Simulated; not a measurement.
What PBE and CCSD(T) cost for CH3AlClSi

CH3AlClSi has 7 atoms, and is taken here with a charge of +1 and with spin multiplicity 1. A run at the CCSD(T)/def2-TZVPP level (199 basis functions) took 62 s, on 2 threads of an Arm Neoverse V1. Every run below took under five minutes.

Neighbour distances include: Al–Cl 2.02 Å, Si–C 1.64 Å, Si–H 1.48 Å, Al–H 1.56 Å. No bond of normal length joins AlHCl and CH2Si, which come within 3.03 Å. Single points, run with an electronic-structure code. Settings: def2-TZVPP (199 functions). Each run used 2 threads of an Arm Neoverse V1.

Method     Energy (hartree)  Correlation energy (hartree)  HOMO–LUMO gap (eV)  Wall time  Notes
PBE-D4     −1031.15408       –                             –                   4.3 s
r²SCAN-D4  −1031.55981       –                             –                   7.5 s
B3LYP-D4   −1031.73955       –                             –                   5.5 s
PBE0-D4    −1031.22806       –                             2.51                3.6 s
ωB97M-V    −1031.58532       –                             –                   12 s
CCSD(T)    −1030.21570       −0.60669                      –                   62 s       16 frozen orbitals

At the same numerical settings on the same kind of machine, r²SCAN-D4 took about 1.7 times as long as PBE-D4, ωB97M-V about 2.7 times and CCSD(T) about 14 times.

The CCSD(T) run was launched with:
    dft run in.yaml --threads 2 --pin off --events-out ev --progress --plain --max-ram 4352MiB

Times are wall-clock times, each measured once on a host shared with other jobs, which makes it rough. The times of the program are those of a development build of December 2026. Unless noted, its times include a search for a lower state from other starts. Results belong to these settings; their convergence is not shown here.
